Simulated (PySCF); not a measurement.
# How long does B3LYP take for C10H12O3?

C10H12O3 (SMILES CC(C)Oc1cccc(C=O)c1O) has 25 atoms, and is taken here as neutral and with spin multiplicity 1. An NMR calculation at the B3LYP/pcSseg-1 level (281 basis functions) finished in 79 s in PySCF, on 1 thread of an AMD EPYC 9R14 (Zen 4). Every run below took under five minutes.

Neighbour distances: C–O 1.22 to 1.43 Å, C–C 1.37 to 1.53 Å, O–H 0.99 Å, C–H 1.08 to 1.10 Å. NMR calculations, run with PySCF 2.14.0 (with in-house routines). Settings: pcSseg-1 (281 functions); density fitting. Each one ran with 1 thread of an AMD EPYC 9R14 (Zen 4).

| Method | Mean C shielding (ppm) | Mean H shielding (ppm) | HOMO–LUMO gap (eV) | Wall time | Notes |
| --- | --- | --- | --- | --- | --- |
| PBE | 68.4 | 26.81 | 2.49 | 90 s |  |
| B3LYP | 65.3 | 27.02 | 4.00 | 79 s |  |
| PBE0 | 71.3 | 26.87 | 4.38 | 71 s | also fields on a grid |

No ratio to PBE is drawn for B3LYP or PBE0, because of different settings or possibly different loads on the hosts.

Times are wall-clock times, each measured once on a host shared with other jobs, which makes it rough. Results belong to these settings; their convergence is not shown here.
